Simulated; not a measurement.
How long does CCSD(T) take for In2S3?

In2S3 has 5 atoms, and is taken here with a charge of −1 and with spin multiplicity 2. A run at the CCSD(T)/def2-SVPD level (145 basis functions) needed 2.0 min, on 4 threads of an Arm Neoverse V2, building on an earlier run. Every run below took under five minutes.

Neighbour distances: In–S 2.52 to 2.62 Å, S–S 2.10 Å. Single points, computed with an electronic-structure code. Settings: unrestricted; no search from other starts; core potential; started from an earlier run. Each one ran with 4 threads of an Arm Neoverse V2.

Method     Basis                       Energy (hartree)  Correlation energy (hartree)  Wall time  Notes
BLYP-D4    def2-TZVPD (250 functions)  −1575.06774       –                             8.0 s
PBE-D4     def2-TZVPD (250 functions)  −1574.63700       –                             7.0 s      also forces
r²SCAN-D4  def2-TZVPD (250 functions)  −1575.18392       –                             17 s
PBE0-D4    def2-TZVPD (250 functions)  −1574.70837       –                             19 s
ωB97M-V    def2-TZVPD (250 functions)  −1574.93980       –                             43 s
CCSD(T)    def2-SVPD (145 functions)   −1571.48917       −0.65822                      2.0 min    23 frozen orbitals

No ratio to PBE-D4/def2-TZVPD is drawn for the higher levels, since the runs differ in settings.

The CCSD(T)/def2-SVPD run was launched with:
    dft run in.yaml --threads 4 --pin off --events-out ev --progress --plain --max-ram 4787MiB

Times are wall-clock times, each measured once on a host shared with other jobs, which makes it rough. The program was a development build of December 2026, and later builds may differ in speed. Results belong to these settings; their convergence is not shown here.
